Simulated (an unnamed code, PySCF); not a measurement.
# Timings for C4H5FGeO: r²SCAN and more

C4H5FGeO has 12 atoms, and is taken here as neutral and with spin multiplicity 1.

Neighbour distances include: Ge–O 1.87 Å, Ge–C 1.95 to 2.37 Å, C–F 1.35 Å, C–O 1.38 Å. Single points, run with the unnamed code. Each run used 4 threads of an Arm Neoverse V1.

| Method | Basis | Energy (hartree) | Wall time | Notes |
| --- | --- | --- | --- | --- |
| r²SCAN-D4 | def2-SVP (141 functions) | −2406.74242 | 2.5 s | no search from other starts |
| HF | STO-3G (53 functions) | −2376.08874 | 0.38 s |  |

No ratio is drawn from the two times, since the runs differ in settings.

Neighbour distances include: Ge–O 1.87 Å, Ge–C 1.95 to 2.37 Å, C–F 1.35 Å, C–O 1.38 Å. NMR calculation with field gradients, computed with PySCF 2.14.0 (with in-house routines). Settings: pcSseg-1 (168 functions); density fitting; PBE0. Result: mean C shielding 43.2 ppm, mean H shielding 25.49 ppm, HOMO–LUMO gap 5.11 eV.

The r²SCAN-D4/def2-SVP run was launched with `dft run input.yaml --threads 4 --pin off --max-ram 7830MiB --events-out events.jsonl --progress --plain --runs-dir runs`.

Each time is the wall time of a single run on a host shared with other jobs, which makes it rough. The unnamed code was a development build of December 2026, and later builds may differ in speed. Unless noted, its times include a search for a lower state from other starts. The results hold for the settings shown, and need not be converged.
